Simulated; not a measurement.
# What PBE and HSE06 cost for Zn27Se26

The system is a supercell of composition Zn27Se26. A run at the HSE06 level (53 atoms, 1×1×1 shifted k mesh) finished in 43 s, on one NVIDIA H100 GPU and 2 threads of an AMD EPYC 7R13 (Zen 3), building on an earlier run.

Cell: 53 atoms, edges of 12.017 Å, angles of 60°, 23.15 Å³ per atom. Single points with forces, computed with an electronic-structure code. Settings: no spin polarisation. Each run used one NVIDIA H100 GPU and 2 threads of an AMD EPYC 7R13 (Zen 3).
- PBE (plane waves to 420 eV with PAW (an earlier set); 2×2×2 shifted mesh; started from an earlier run; also populations and analysis of states): 16 s; gap 1.77 eV, largest force 0.027 eV/Å
- r²SCAN (plane waves to 500 eV with PAW (an earlier set); 2×2×2 shifted mesh): 14 s; gap 2.13 eV, largest force 0.096 eV/Å
- HSE06 (plane waves to 420 eV with PAW (an earlier set); 1×1×1 shifted mesh; started from an earlier run; also populations and analysis of states): 43 s; gap 2.87 eV, largest force 0.297 eV/Å

No ratio to PBE is drawn for r²SCAN or HSE06, since the runs differ in settings.

Each time is the wall time of a single run on a shared host, where other jobs can slow it. Other jobs may have used the GPU too. The times of the program are those of a development build of December 2026. Gaps lie between the cell's highest filled and lowest empty level on the k mesh. Results belong to these settings; their convergence is not shown here.
